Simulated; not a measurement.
# The cost of calculations on C3H4BNS

C3H4BNS (SMILES Bc1nccs1) has 10 atoms, and is taken here as neutral and with spin multiplicity 1. A run at the CCSD(T)/def2-SVP level (108 basis functions) finished in 21 s, on 2 threads of an AMD EPYC (Zen 3). Every run below took under a minute.

Neighbour distances include: C–S 1.71 to 1.79 Å, C–N 1.33 to 1.35 Å, C–C 1.40 Å, B–C 1.53 Å. Single points, computed with an electronic-structure code. Hardware for each run: 2 threads of an AMD EPYC (Zen 3).
- MP2 (def2-TZVPP, 253 functions; 10 frozen orbitals): 17 s; energy −593.59138 hartree, correlation energy −0.94922 hartree
- CCSD(T) (def2-SVP, 108 functions; 10 frozen orbitals): 21 s; energy −593.12482 hartree, correlation energy −0.84207 hartree

No ratio is drawn from the two times, since the runs differ in settings.

Another geometry was used too. Neighbour distances include: C–S 1.70 to 1.78 Å, C–N 1.30 to 1.34 Å, C–C 1.37 Å, B–C 1.53 Å. Single point, computed with an electronic-structure code. Settings: def2-SVP (108 functions); no search from other starts. r²SCAN-D4 took 4.2 s on 2 threads of an AMD EPYC (Zen 3). Result: energy −594.07832 hartree, HOMO–LUMO gap 3.57 eV.

The CCSD(T)/def2-SVP run was launched with `dft run input.yaml --threads 2 --pin off --max-ram 5220MiB --events-out events.jsonl --progress --plain --runs-dir runs`.

Times are wall-clock times, each measured once on a shared host, where other jobs can slow it. The times of the program are those of a development build of December 2026. Unless noted, its times include a search for a lower state from other starts. Results belong to these settings; their convergence is not shown here.
